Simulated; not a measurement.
How long does CCSD(T) take for CH4AgS?

CH4AgS has 7 atoms, and is taken here with a charge of +1 and with spin multiplicity 1. A run at the CCSD(T)/def2-TZVPPD level (212 basis functions) took 1.7 min, on 4 threads of an Arm Neoverse V2. Every run below took under five minutes.

Neighbour distances include: Ag–C 2.65 Å, C–S 1.79 Å, Ag–H 2.05 Å, S–H 1.34 Å. Single points, run with an electronic-structure code. Settings: core potential. Each run used 4 threads of an Arm Neoverse V2.

Method     Basis                        Energy (hartree)  Correlation energy (hartree)  HOMO–LUMO gap (eV)  Wall time  Notes
BLYP-D4    def2-TZVPPD (212 functions)  −585.38565        –                             –                   2.5 s
PBE-D4     def2-TZVPPD (212 functions)  −585.22035        –                             –                   2.2 s
B97M-V     def2-TZVPPD (212 functions)  −585.32594        –                             –                   8.0 s
r²SCAN-D4  def2-TZVPPD (212 functions)  −585.42921        –                             –                   4.1 s
B3LYP-D4   def2-TZVPPD (212 functions)  −585.51820        –                             –                   2.1 s
PBE0-D4    def2-TZVPPD (212 functions)  −585.24643        –                             2.56                2.2 s
ωB97M-V    def2-TZVPPD (212 functions)  −585.32233        –                             –                   7.0 s
B2PLYP     def2-TZVPPD (212 functions)  −585.18477        –                             –                   4.2 s      6 frozen orbitals
MP2        def2-QZVPPD (362 functions)  −584.75037        −1.10029                      –                   11 s       6 frozen orbitals
CCSD(T)    def2-TZVPPD (212 functions)  −584.67289        −1.03699                      –                   1.7 min    6 frozen orbitals

At the same numerical settings on the same kind of machine, ωB97M-V/def2-TZVPPD took about 3.2 times as long as PBE-D4/def2-TZVPPD, B2PLYP/def2-TZVPPD about 1.9 times and CCSD(T)/def2-TZVPPD about 46 times. No ratio to PBE-D4/def2-TZVPPD is drawn for MP2/def2-QZVPPD, since the runs differ in settings.

The CCSD(T)/def2-TZVPPD run was launched with:
    dft run in.yaml --threads 4 --pin off --events-out ev --progress --plain --max-ram 9574MiB

Times are wall-clock times, each measured once on a host shared with other jobs, which makes it rough. The program was a development build of December 2026, and later builds may differ in speed. Unless noted, its times include a search for a lower state from other starts. Results belong to these settings; their convergence is not shown here.
